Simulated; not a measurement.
How long does CCSD(T) take for B3?

B3 has 3 atoms, and is taken here as neutral and with spin multiplicity 4, which need not be its ground state. A run at the CCSD(T)/def2-TZVPP level (93 basis functions) took 1.6 s, on 4 threads of an Arm Neoverse V1, building on an earlier run. Every run below took under ten seconds.

Neighbour distances: B–B 1.59 to 1.87 Å. Single points, run with an electronic-structure code. Settings: unrestricted; no search from other starts. Each run used 4 threads of an Arm Neoverse V1.

Method      Basis                      Energy (hartree)  Correlation energy (hartree)  Wall time  Notes
PBE-D4      def2-TZVP (93 functions)   −74.13336         –                             0.60 s     started from an earlier run
revPBE-D4   def2-TZVP (93 functions)   −74.24863         –                             0.60 s     started from an earlier run
r²SCAN-D4   def2-TZVP (93 functions)   −74.20706         –                             1.4 s      started from an earlier run
HF          STO-3G (15 functions)      −72.73553         –                             0.10 s
BHLYP-D4    def2-TZVP (93 functions)   −74.21062         –                             0.85 s     started from an earlier run
r²SCAN0-D4  def2-TZVP (93 functions)   −74.20001         –                             2.3 s      started from an earlier run
ωB97M-V     def2-TZVP (93 functions)   −74.21131         –                             1.7 s      started from an earlier run
B2PLYP      def2-TZVP (93 functions)   −74.16911         –                             0.90 s     3 frozen orbitals; started from an earlier run
MP2         def2-TZVP (93 functions)   −73.98344         −0.19339                      0.35 s     3 frozen orbitals; started from an earlier run
RPA@PBE     def2-TZVP (93 functions)   −74.18396         −0.42055                      0.75 s     3 frozen orbitals; started from an earlier run
CCSD(T)     def2-TZVPP (93 functions)  −74.04145         −0.25140                      1.6 s      3 frozen orbitals; started from an earlier run

No ratio to PBE-D4/def2-TZVP is drawn for the higher levels, because of different settings or a start from an earlier run. ⟨S²⟩ of the unrestricted determinant reaches 4.11, against 3.75 for a pure spin state. The T1 diagnostic reaches 0.074, so coupled cluster is less dependable here than usual.

The CCSD(T)/def2-TZVPP run was launched with:
    dft run in.yaml --threads 4 --pin off --events-out ev --progress --plain --max-ram 3916MiB

Times are wall-clock times, each measured once on a host shared with other jobs, which makes it rough. The program was a development build of December 2026, and later builds may differ in speed. Results belong to these settings; their convergence is not shown here.
